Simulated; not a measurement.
CH3F3GeSe at 11 levels of theory: results, times and hardware

CH3F3GeSe (SMILES C[Se][Ge]([F])([F])[F]) has 9 atoms, and is taken here as neutral and with spin multiplicity 1. A run at the CCSD(T)/def2-SVP level (135 basis functions) needed 33 s, on 4 threads of an Arm Neoverse V1. Every run below took under a minute.

Neighbour distances: Ge–Se 2.29 Å, Ge–F 1.71 Å, C–Se 1.96 Å, C–H 1.09 Å. Single points, computed with an electronic-structure code. Each one ran with 4 threads of an Arm Neoverse V1.

Method     Basis                       Energy (hartree)  Correlation energy (hartree)  HOMO–LUMO gap (eV)  Dipole (D)  Wall time  Notes
LDA        def2-TZVPP (262 functions)  −4809.45522       –                             3.92                –           1.8 s
revPBE-D4  def2-TZVPP (262 functions)  −4817.84553       –                             4.18                –           3.0 s
B97M-V     def2-TZVPP (262 functions)  −4817.37025       –                             4.80                –           15 s
r²SCAN-D4  def2-TZVPP (262 functions)  −4818.14404       –                             4.66                3.67        7.5 s      also forces
HSE06-D4   def2-TZVPP (262 functions)  −4817.42052       –                             5.52                –           6.5 s
LC-ωPBE    def2-TZVPP (262 functions)  −4817.51477       –                             11.25               –           6.0 s
PBE0-D4    def2-TZVPP (262 functions)  −4817.43119       –                             6.29                –           5.5 s
PBE-QIDH   def2-TZVPP (262 functions)  −4816.74633       –                             –                   –           11 s       22 frozen orbitals
MP2        def2-TZVPP (262 functions)  −4814.89037       −1.43942                      –                   –           7.0 s      22 frozen orbitals
RPA@PBE    def2-TZVPP (262 functions)  −4815.51398       −2.16576                      –                   –           9.0 s      22 frozen orbitals
CCSD(T)    def2-SVP (135 functions)    −4813.64296       −1.19493                      –                   –           33 s       22 frozen orbitals

At the same numerical settings on the same kind of machine, PBE-QIDH/def2-TZVPP took about 6.1 times as long as LDA/def2-TZVPP, MP2/def2-TZVPP about 3.9 times and RPA@PBE/def2-TZVPP about 5.0 times. No ratio to LDA/def2-TZVPP is drawn for r²SCAN-D4/def2-TZVPP or CCSD(T)/def2-SVP, since the runs differ in settings.

The CCSD(T)/def2-SVP run was launched with:
    dft run in.yaml --threads 4 --pin off --events-out ev --progress --plain --max-ram 11315MiB

Times are wall-clock times, each measured once on a shared host, where other jobs can slow it. The times of the program are those of a development build of December 2026. Unless noted, its times include a search for a lower state from other starts. The results hold for the settings shown, and need not be converged.
